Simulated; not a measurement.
# What PBE and CCSD(T) cost for LiAl2

LiAl2 has 3 atoms, and is taken here as neutral and with spin multiplicity 2. A run at the CCSD(T)/def2-TZVPP level (103 basis functions) finished in 4.5 s, on 4 threads of an Arm Neoverse V2, building on an earlier run. Every run below took under ten seconds.

Neighbour distances: Al–Al 2.59 Å, Li–Al 2.61 Å. Single points, computed with an electronic-structure code. Settings: unrestricted; no search from other starts; started from an earlier run. Hardware for each run: 4 threads of an Arm Neoverse V2.
- PBE-D4 (def2-TZVP, 88 functions; also forces): 2.0 s; energy −492.02259 hartree, dipole 6.01 D
- B97M-V (def2-TZVP, 88 functions): 6.5 s; energy −492.21089 hartree
- r²SCAN-D4 (def2-TZVP, 88 functions): 9.5 s; energy −492.24913 hartree
- HSE06-D4 (def2-TZVP, 88 functions): 1.8 s; energy −492.05364 hartree
- PBE0-D4 (def2-TZVP, 88 functions): 2.5 s; energy −492.06586 hartree
- CCSD(T) (def2-TZVPP, 103 functions; 10 frozen orbitals): 4.5 s; energy −491.41015 hartree, correlation energy −0.17479 hartree

No ratio to PBE-D4/def2-TZVP is drawn for the higher levels, since the runs differ in settings. ⟨S²⟩ of the unrestricted determinant reaches 1.76, against 0.75 for a pure spin state. The T1 diagnostic reaches 0.091, so coupled cluster is less dependable here than usual.

The CCSD(T)/def2-TZVPP run was launched with `dft run in.yaml --threads 4 --pin off --events-out ev --progress --plain --max-ram 3916MiB`.

Each time is the wall time of a single run on a host shared with other jobs, which makes it rough. The times of the program are those of a development build of December 2026. Results belong to these settings; their convergence is not shown here.
